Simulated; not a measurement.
# Tl2I at 9 levels of theory: results, times and hardware

Tl2I has 3 atoms, and is taken here with a charge of +1 and with spin multiplicity 1. A run at the CCSD(T)/def2-TZVPP level (150 basis functions) took 27 s, on 4 threads of an Intel Xeon at 2.5 GHz, building on an earlier run. Every run below took under a minute.

Neighbour distances: Tl–I 3.08 Å. Single points, run with an electronic-structure code. Settings: no search from other starts; core potential; started from an earlier run. Each one ran with 4 threads of an Intel Xeon at 2.5 GHz.

| Method | Basis | Energy (hartree) | Correlation energy (hartree) | HOMO–LUMO gap (eV) | Wall time | Notes |
| --- | --- | --- | --- | --- | --- | --- |
| LDA | def2-TZVP (150 functions) | −641.75798 | – | 3.47 | 2.1 s |  |
| PBE-D4 | def2-TZVP (150 functions) | −642.72809 | – | 3.53 | 3.0 s |  |
| r²SCAN-D4 | def2-TZVP (150 functions) | −642.93517 | – | 4.06 | 6.0 s | also forces |
| HSE06-D4 | def2-TZVP (150 functions) | −642.67432 | – | 4.51 | 5.5 s |  |
| PBE0-D4 | def2-TZVP (150 functions) | −642.67650 | – | 5.25 | 5.5 s |  |
| ωB97M-V | def2-TZVP (150 functions) | −642.48084 | – | 8.77 | 9.5 s |  |
| MP2 | def2-TZVP (150 functions) | −640.84202 | −1.20305 | – | 6.0 s | 12 frozen orbitals |
| RPA@PBE | def2-TZVP (150 functions) | −641.07596 | −1.48000 | – | 7.0 s | 12 frozen orbitals |
| CCSD(T) | def2-TZVPP (150 functions) | −640.78075 | −1.14178 | – | 27 s | 12 frozen orbitals |

No ratio to PBE-D4/def2-TZVP is drawn for the higher levels, because of different settings or a start from an earlier run.

The CCSD(T)/def2-TZVPP run was launched with `dft run in.yaml --threads 4 --pin off --events-out ev --progress --plain --max-ram 3916MiB`.

Each time is the wall time of a single run on a shared host, where other jobs can slow it. The times of the program are those of a development build of December 2026. The results hold for the settings shown, and need not be converged.
